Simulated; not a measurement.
# InSi2H7S at 2 levels of theory: results, times and hardware

InSi2H7S has 11 atoms, and is taken here with a charge of +1 and with spin multiplicity 2. A run at the B3LYP5/ANO-RCC-VTZP level (268 basis functions) finished in 33 s, on 4 threads of an Arm Neoverse V2.

Neighbour distances include: In–S 2.40 Å, Si–S 2.14 Å, Si–Si 2.34 Å, In–H 1.71 Å. Single points, run with an electronic-structure code. Settings: unrestricted. Hardware for each run: 4 threads of an Arm Neoverse V2.

| Method | Basis | Energy (hartree) | Wall time | Notes |
| --- | --- | --- | --- | --- |
| B3LYP5 | ANO-RCC-VTZP (268 functions) | −6864.11116 | 33 s |  |
| CAM-B3LYP | def2-TZVP (203 functions) | −1171.24452 | 11 s | core potential |

No cost ratio is given, since the runs differ in settings.

The B3LYP5/ANO-RCC-VTZP run was launched with `dft run in.yaml --threads 4 --pin off --events-out ev --progress --plain --max-ram 10444MiB`.

Each time is the wall time of a single run on a shared host, where other jobs can slow it. The program was a development build of December 2026, and later builds may differ in speed. Unless noted, its times include a search for a lower state from other starts. The results hold for the settings shown, and need not be converged.
